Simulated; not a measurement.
# What r²SCAN and CCSD(T) cost for C5H3FO3

C5H3FO3 (SMILES O=C1CC=C(F)C(=O)O1) has 12 atoms, and is taken here as neutral and with spin multiplicity 1. A run at the CCSD(T)/def2-SVP level (141 basis functions) took 35 s, on 4 threads of an Arm Neoverse V2. Every run below took under a minute.

Neighbour distances: C–F 1.32 Å, C–O 1.19 to 1.37 Å, C–C 1.33 to 1.51 Å, C–H 1.09 to 1.10 Å. Single points, run with an electronic-structure code. Each one ran with 4 threads of an Arm Neoverse V2.

| Method | Basis | Energy (hartree) | Correlation energy (hartree) | Wall time | Notes |
| --- | --- | --- | --- | --- | --- |
| MP2 | def2-TZVPP (321 functions) | −517.01193 | −1.69386 | 8.1 s | 9 frozen orbitals |
| CCSD(T) | def2-SVP (141 functions) | −516.13233 | −1.43043 | 35 s | 9 frozen orbitals |

No ratio is drawn from the two times, since the runs differ in settings.

Another geometry was used too. Neighbour distances: C–F 1.34 Å, C–O 1.19 to 1.37 Å, C–C 1.33 to 1.51 Å, C–H 1.08 to 1.10 Å. Single point, computed with an electronic-structure code. Settings: def2-SVP (141 functions); no search from other starts. r²SCAN-D4 took 1.6 s on 4 threads of an Arm Neoverse V2. Result: energy −517.19720 hartree.

The CCSD(T)/def2-SVP run was launched with `dft run input.yaml --threads 4 --pin off --max-ram 7830MiB --events-out events.jsonl --progress --plain --runs-dir runs`.

Times are wall-clock times, each measured once on a shared host, where other jobs can slow it. The program was a development build of December 2026, and later builds may differ in speed. Unless noted, its times include a search for a lower state from other starts. Results belong to these settings; their convergence is not shown here.
